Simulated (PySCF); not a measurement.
# The cost of calculations on C5H8O4

C5H8O4 (SMILES COC1OC(=O)OC1C) has 17 atoms, and is taken here as neutral and with spin multiplicity 1. A run at the B3LYP/def2-SVP level (166 basis functions) took 12 s in PySCF, on 1 thread of an Intel Xeon at 2.8 GHz. Every run below took under a minute.

Neighbour distances: C–O 1.18 to 1.42 Å, C–C 1.52 to 1.55 Å, C–H 1.09 to 1.10 Å. Single point, run with PySCF 2.14.0 (with in-house routines). Settings: def2-SVP (166 functions); density fitting; continuum solvent, water. B3LYP took 12 s on 1 thread of an Intel Xeon at 2.8 GHz. Result: energy −495.89498 hartree, HOMO–LUMO gap 8.69 eV, dipole 6.46 D.

The geometry is the same as above. NMR calculation, computed with PySCF 2.14.0 (with in-house routines). Settings: pcSseg-1 (193 functions); density fitting; continuum solvent, water. KT3 took 26 s on 1 thread of an Intel Xeon at 2.8 GHz. Result: mean C shielding 103.2 ppm, mean H shielding 28.41 ppm, HOMO–LUMO gap 6.65 eV.

Each time is the wall time of a single run on a shared host, where other jobs can slow it. The results hold for the settings shown, and need not be converged.
